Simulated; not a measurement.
# InSnNH6O: results and run times by method

InSnNH6O (SMILES [NH2][InH][SnH2][OH]) has 10 atoms, and is taken here as neutral and with spin multiplicity 3, which need not be its ground state. A run at the MP2/def2-mTZVPP level (150 basis functions) finished in 15 s, on 4 threads of an Arm Neoverse V1.

Neighbour distances include: In–Sn 2.77 Å, Sn–O 1.98 Å, In–N 2.01 Å, Sn–H 1.71 to 1.72 Å. Single points, run with an electronic-structure code. Settings: unrestricted. Hardware for each run: 4 threads of an Arm Neoverse V1.
- LC-ωPBE (x2c-TZVPPall, 266 functions; also forces): 24 s; energy −12190.32111 hartree, dipole 1.83 D
- PBE-QIDH (def2-TZVPD, 243 functions; 10 frozen orbitals; core potential): 53 s; energy −537.38108 hartree
- MP2 (def2-mTZVPP, 150 functions; 10 frozen orbitals; core potential): 15 s; energy −535.95227 hartree, correlation energy −0.64651 hartree

No ratio to LC-ωPBE/x2c-TZVPPall is drawn for PBE-QIDH/def2-TZVPD or MP2/def2-mTZVPP, since the runs differ in settings.

The MP2/def2-mTZVPP run was launched with `dft run in.yaml --threads 4 --pin off --events-out ev --progress --plain --max-ram 10444MiB`.

Times are wall-clock times, each measured once on a shared host, where other jobs can slow it. The times of the program are those of a development build of December 2026. Unless noted, its times include a search for a lower state from other starts. Results belong to these settings; their convergence is not shown here.
